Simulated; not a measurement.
The cost of calculations on GeSiHF3

GeSiHF3 (SMILES [F][Ge][SiH](F)F) has 6 atoms, and is taken here as neutral and with spin multiplicity 3, which need not be its ground state. A run at the r²SCAN-D4/def2-SVP level (97 basis functions) finished in 3.0 s, on 1 thread of an Intel Xeon 6975P-C (Granite Rapids). Every run below took under ten seconds.

Neighbour distances: Ge–Si 2.39 Å, Ge–F 1.83 Å, Si–F 1.60 Å, Si–H 1.44 Å. Single points, computed with an electronic-structure code. Settings: unrestricted. Each run used 1 thread of an Intel Xeon 6975P-C (Granite Rapids).

Method     Basis                    Energy (hartree)  Wall time  Notes
r²SCAN-D4  def2-SVP (97 functions)  −2665.95536       3.0 s      no search from other starts
HF         STO-3G (43 functions)    −2632.01856       0.69 s

No cost ratio is given, since the runs differ in settings.

The r²SCAN-D4/def2-SVP run was launched with:
    dft run input.yaml --threads 1 --pin off --max-ram 2610MiB --events-out events.jsonl --progress --plain --runs-dir runs

Times are wall-clock times, each measured once on a shared host, where other jobs can slow it. The times of the program are those of a development build of December 2026. Unless noted, its times include a search for a lower state from other starts. Results belong to these settings; their convergence is not shown here.
